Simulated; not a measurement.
# HfH2ClF3 at 11 levels of theory: results, times and hardware

HfH2ClF3 has 7 atoms, and is taken here as neutral and with spin multiplicity 1. A run at the CCSD(T)/def2-TZVPP level (219 basis functions) finished in 25 s, on 8 threads of an AMD EPYC 9R45 (Zen 5). Every run below took under a minute.

Neighbour distances: Hf–Cl 2.96 Å, Hf–F 1.89 to 1.90 Å, Hf–H 1.88 Å, Cl–H 1.31 Å. The geometry comes from a search for a transition state. Single points, run with an electronic-structure code. Settings: core potential. Each one ran with 8 threads of an AMD EPYC 9R45 (Zen 5).

| Method | Basis | Energy (hartree) | Correlation energy (hartree) | HOMO–LUMO gap (eV) | Wall time | Notes |
| --- | --- | --- | --- | --- | --- | --- |
| LDA | def2-TZVPP (219 functions) | −805.84797 | – | – | 0.30 s |  |
| PBE-D4 | def2-TZVPP (219 functions) | −808.91863 | – | – | 0.45 s |  |
| B97M-V | def2-TZVPP (219 functions) | −809.14997 | – | – | 1.4 s |  |
| r²SCAN-D4 | def2-TZVPP (219 functions) | −809.24027 | – | – | 0.75 s |  |
| B3LYP-D4 | def2-TZVPP (219 functions) | −809.40977 | – | – | 0.55 s |  |
| PBE0-D4 | def2-TZVPP (219 functions) | −808.91390 | – | 7.94 | 0.60 s |  |
| ωB97M-V | def2-TZVPP (219 functions) | −809.18735 | – | – | 1.5 s |  |
| PBE-QIDH | def2-TZVPP (219 functions) | −808.71397 | – | – | 1.0 s | 8 frozen orbitals |
| MP2 | def2-QZVPP (382 functions) | −808.32875 | −1.43200 | – | 2.2 s | 8 frozen orbitals |
| RPA@PBE | def2-TZVPP (219 functions) | −808.73751 | −1.95864 | – | 1.1 s | 8 frozen orbitals |
| CCSD(T) | def2-TZVPP (219 functions) | −808.21834 | −1.34972 | – | 25 s | 8 frozen orbitals |

On like hardware and at like settings, PBE-QIDH/def2-TZVPP took about 0.71 times as long as B97M-V/def2-TZVPP, RPA@PBE/def2-TZVPP about 0.75 times and CCSD(T)/def2-TZVPP about 18 times. A ratio under one can come from fewer iterations or a quieter host. No ratio to B97M-V/def2-TZVPP is drawn for B3LYP-D4/def2-TZVPP, PBE0-D4/def2-TZVPP or MP2/def2-QZVPP, because of different settings or a very short run.

The CCSD(T)/def2-TZVPP run was launched with `dft run in.yaml --threads 8 --pin off --events-out ev --progress --plain --max-ram 19148MiB`.

Each time is the wall time of a single run on a host shared with other jobs, which makes it rough. The program was a development build of December 2026, and later builds may differ in speed. Unless noted, its times include a search for a lower state from other starts. Results belong to these settings; their convergence is not shown here.
